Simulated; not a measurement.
# CH8BFSi2 at 8 levels of theory: results, times and hardware

CH8BFSi2 (SMILES FC([SiH3])B[SiH3]) has 13 atoms, and is taken here as neutral and with spin multiplicity 1. A run at the CCSD(T)/def2-TZVPP level (289 basis functions) took 3.0 min, on 4 threads of an Intel Xeon Platinum 8259CL (Cascade Lake). Every run below took under five minutes.

Neighbour distances include: Si–C 1.97 Å, B–Si 2.02 Å, C–F 1.38 Å, B–C 1.51 Å. Single points, run with an electronic-structure code. Each run used 4 threads of an Intel Xeon Platinum 8259CL (Cascade Lake).

| Method | Basis | Energy (hartree) | Correlation energy (hartree) | HOMO–LUMO gap (eV) | Dipole (D) | Wall time | Notes |
| --- | --- | --- | --- | --- | --- | --- | --- |
| PBE-D4 | def2-TZVPP (289 functions) | −746.13842 | – | 4.17 | 1.22 | 3.6 s | also forces |
| r²SCAN-D4 | def2-TZVPP (289 functions) | −746.49623 | – | 4.68 | 1.23 | 5.5 s | also forces |
| B3LYP-D4 | def2-TZVPP (289 functions) | −746.70649 | – | 6.02 | 1.27 | 7.5 s | also forces |
| PBE0-D4 | def2-TZVPP (289 functions) | −746.21158 | – | 6.39 | – | 4.1 s |  |
| ωB97X-V | def2-TZVPP (289 functions) | −746.49375 | – | 10.89 | – | 12 s |  |
| B2PLYP | def2-TZVPP (289 functions) | −746.26482 | – | – | – | 8.0 s | 13 frozen orbitals |
| MP2 | def2-QZVPP (551 functions) | −745.41565 | −0.83843 | – | – | 33 s | 13 frozen orbitals |
| CCSD(T) | def2-TZVPP (289 functions) | −745.42570 | −0.87374 | – | – | 3.0 min | 13 frozen orbitals |

At the same numerical settings on the same kind of machine, r²SCAN-D4/def2-TZVPP took about 1.5 times as long as PBE-D4/def2-TZVPP, and B3LYP-D4/def2-TZVPP about 2.1 times. No ratio to PBE-D4/def2-TZVPP is drawn for the other higher levels, since the runs differ in settings.

The CCSD(T)/def2-TZVPP run was launched with `dft run in.yaml --threads 4 --pin off --events-out ev --progress --plain --max-ram 10444MiB`.

Times are wall-clock times, each measured once on a shared host, where other jobs can slow it. The times of the program are those of a development build of December 2026. Unless noted, its times include a search for a lower state from other starts. The results hold for the settings shown, and need not be converged.
